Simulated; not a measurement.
# BeZn3Te4: results and run times by method

The system is a crystal of composition BeZn3Te4. A run at the r²SCAN level (16 atoms, 4×4×4 k mesh) took 2.3 min, on 1 thread of an Intel Xeon 6975P-C (Granite Rapids).

Starting cell: 16 atoms, space group Pmn2_1, edges of 8.577, 7.352 and 7.019 Å, angles of 90°, 27.66 Å³ per atom. Relaxation of cell and atoms, run with an electronic-structure code. Settings: plane waves to 420 eV with PAW; a 4×4×4 k mesh; no spin polarisation. PBE took 8.7 min on 1 thread of an Intel Xeon 6975P-C (Granite Rapids). Result: relaxed volume 27.63 Å³/atom, gap 1.61 eV.

Another cell: 16 atoms, space group Pmn2_1, edges of 8.527, 7.382 and 7.024 Å, angles of 90°, 27.63 Å³ per atom. Single point with forces and stress, computed with an electronic-structure code. Settings: plane waves to 500 eV with PAW; a 4×4×4 k mesh; no spin polarisation. r²SCAN took 2.3 min on 1 thread of an Intel Xeon 6975P-C (Granite Rapids). Result: gap 2.10 eV, pressure −1.2 GPa, largest force 0.147 eV/Å.

The r²SCAN run was launched with `dft run input.yaml --threads 1 --pin off --max-ram 2560MiB --backend cpu --events-out ev --progress --plain --runs-dir out`.

Each time is the wall time of a single run on a shared host, where other jobs can slow it. The times of the program are those of a development build of December 2026. Gaps are read on the k mesh, which can miss the band edges. The results hold for the settings shown, and need not be converged.
